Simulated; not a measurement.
# BSiNH6O2: results and run times by method

BSiNH6O2 (SMILES N[SiH](O)BO) has 11 atoms, and is taken here as neutral and with spin multiplicity 1. A run at the CCSD(T)/def2-TZVPP level (250 basis functions) needed 2.7 min, on 4 threads of an Arm Neoverse V1. Every run below took under five minutes.

Neighbour distances include: Si–O 1.66 Å, Si–N 1.72 Å, B–Si 2.03 Å, B–O 1.36 Å. Single points, computed with an electronic-structure code. Each one ran with 4 threads of an Arm Neoverse V1.

| Method | Basis | Energy (hartree) | Correlation energy (hartree) | HOMO–LUMO gap (eV) | Dipole (D) | Wall time | Notes |
| --- | --- | --- | --- | --- | --- | --- | --- |
| PBE-D4 | def2-TZVPP (250 functions) | −522.96050 | – | 3.98 | 2.82 | 2.5 s | also forces |
| r²SCAN-D4 | def2-TZVPP (250 functions) | −523.23029 | – | 4.56 | 2.84 | 4.9 s | also forces |
| PBE0-D4 | def2-TZVPP (250 functions) | −522.99916 | – | 6.33 | – | 2.9 s |  |
| ωB97M-V | def2-TZVPP (250 functions) | −523.27599 | – | 10.52 | 2.87 | 11 s | also forces |
| ωB97X-V | def2-TZVPP (250 functions) | −523.25799 | – | 10.94 | – | 7.5 s |  |
| B2PLYP | def2-TZVPP (250 functions) | −523.09385 | – | – | – | 5.5 s | 9 frozen orbitals |
| MP2 | def2-QZVPP (478 functions) | −522.52743 | −0.98619 | – | – | 23 s | 9 frozen orbitals |
| CCSD(T) | def2-TZVPP (250 functions) | −522.50377 | −0.98331 | – | – | 2.7 min | 9 frozen orbitals |

At the same numerical settings on the same kind of machine, r²SCAN-D4/def2-TZVPP took about 2.0 times as long as PBE-D4/def2-TZVPP, and ωB97M-V/def2-TZVPP about 4.5 times. No ratio to PBE-D4/def2-TZVPP is drawn for the other higher levels, since the runs differ in settings.

The CCSD(T)/def2-TZVPP run was launched with `dft run in.yaml --threads 4 --pin off --events-out ev --progress --plain --max-ram 10444MiB`.

Each time is the wall time of a single run on a host shared with other jobs, which makes it rough. The times of the program are those of a development build of December 2026. Unless noted, its times include a search for a lower state from other starts. Results belong to these settings; their convergence is not shown here.
